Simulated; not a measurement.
CH2OSSb at 2 levels of theory: results, times and hardware

CH2OSSb (SMILES [CH2+][O][Sb]=[S]) has 6 atoms, and is taken here with a charge of +1 and with spin multiplicity 1. A run at the CCSD(T)/def2-TZVP level (161 basis functions) finished in 1.7 min, on 2 threads of an Intel Xeon at 2.5 GHz (Skylake/Cascade Lake). Every run below took under five minutes.

Neighbour distances: Sb–S 2.23 Å, Sb–O 2.46 Å, C–O 1.23 Å, C–H 1.12 Å. Single points, computed with an electronic-structure code. Settings: core potential. Hardware for each run: 2 threads of an Intel Xeon at 2.5 GHz (Skylake/Cascade Lake).

Method   Basis                       Energy (hartree)  Correlation energy (hartree)  HOMO–LUMO gap (eV)  Wall time  Notes
PBE0     def2-TZVPD (197 functions)  −752.50486        –                             4.07                17 s       also forces
CCSD(T)  def2-TZVP (161 functions)   −751.42131        −0.93210                      –                   1.7 min    11 frozen orbitals

No cost ratio is given, since the runs differ in settings.

The CCSD(T)/def2-TZVP run was launched with:
    dft run input.yaml --threads 2 --pin off --max-ram 4350MiB --events-out events.jsonl --progress --plain --runs-dir runs

Times are wall-clock times, each measured once on a host shared with other jobs, which makes it rough. The times of the program are those of a development build of December 2026. Unless noted, its times include a search for a lower state from other starts. The results hold for the settings shown, and need not be converged.
